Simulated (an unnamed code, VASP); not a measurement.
Timings for ZrNb3: PBE and r²SCAN

The system is a crystal of composition ZrNb3. A relaxation of cell and atoms at the r²SCAN level (4 atoms, 5×5×5 k mesh) took 14 min in VASP, with 1 MPI rank on an Intel Xeon Platinum 8259CL (Cascade Lake).

Starting cell: 4 atoms, space group Fm-3m, edges of 4.999 Å, angles of 60°, 22.09 Å³ per atom. Relaxation of cell and atoms, computed with VASP 6.6.1. Settings: plane waves to 550 eV with PAW (Nb_sv, Zr_sv); a 5×5×5 k mesh; no spin polarisation. r²SCAN took 14 min with 1 MPI rank on an Intel Xeon Platinum 8259CL (Cascade Lake). Result: relaxed volume 18.90 Å³/atom, no gap.

The time of r²SCAN includes a first relaxation with PBE, which took 3.2 min.

Starting cell: 4 atoms, space group Fm-3m, edges of 4.761 Å, angles of 60°, 19.08 Å³ per atom. Relaxation of cell and atoms, run with the unnamed code. Settings: plane waves to 420 eV with PAW; a 12×12×12 k mesh; no spin polarisation; PBE. Result: relaxed volume 19.12 Å³/atom, no gap.

Each step of the r²SCAN run was launched with:
    mpirun -np 1 vasp_std > vasp.out

Each time is the wall time of a single run on a host shared with other jobs, which makes it rough. The unnamed code was a development build of December 2026. The results hold for the settings shown, and need not be converged.
